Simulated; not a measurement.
# The cost of calculations on ZnN2H4

ZnN2H4 has 7 atoms, and is taken here with a charge of +1 and with spin multiplicity 2. A run at the CCSD(T)/def2-TZVPP level (182 basis functions) took 7.6 min, on 4 threads of an Intel Xeon at 2.5 GHz, building on an earlier run. Every run below took under ten minutes.

Neighbour distances: Zn–N 1.82 to 1.83 Å, N–H 1.02 Å. Single points, computed with an electronic-structure code. Settings: unrestricted; no search from other starts; started from an earlier run. Each one ran with 4 threads of an Intel Xeon at 2.5 GHz.
- PBE-D4 (def2-TZVP, 134 functions): 3.5 s; energy −1890.64987 hartree
- r²SCAN-D4 (def2-TZVP, 134 functions): 7.1 s; energy −1890.96847 hartree
- PBE0-D4 (def2-TZVP, 134 functions): 5.5 s; energy −1890.65769 hartree
- CCSD(T) (def2-TZVPP, 182 functions; 11 frozen orbitals): 7.6 min; energy −1889.69835 hartree, correlation energy −0.89864 hartree

No ratio to PBE-D4/def2-TZVP is drawn for r²SCAN-D4/def2-TZVP, PBE0-D4/def2-TZVP or CCSD(T)/def2-TZVPP, because of different settings or a start from an earlier run.

The CCSD(T)/def2-TZVPP run was launched with `dft run in.yaml --threads 4 --pin off --events-out ev --progress --plain --max-ram 3916MiB`.

Times are wall-clock times, each measured once on a shared host, where other jobs can slow it. The program was a development build of December 2026, and later builds may differ in speed. The results hold for the settings shown, and need not be converged.
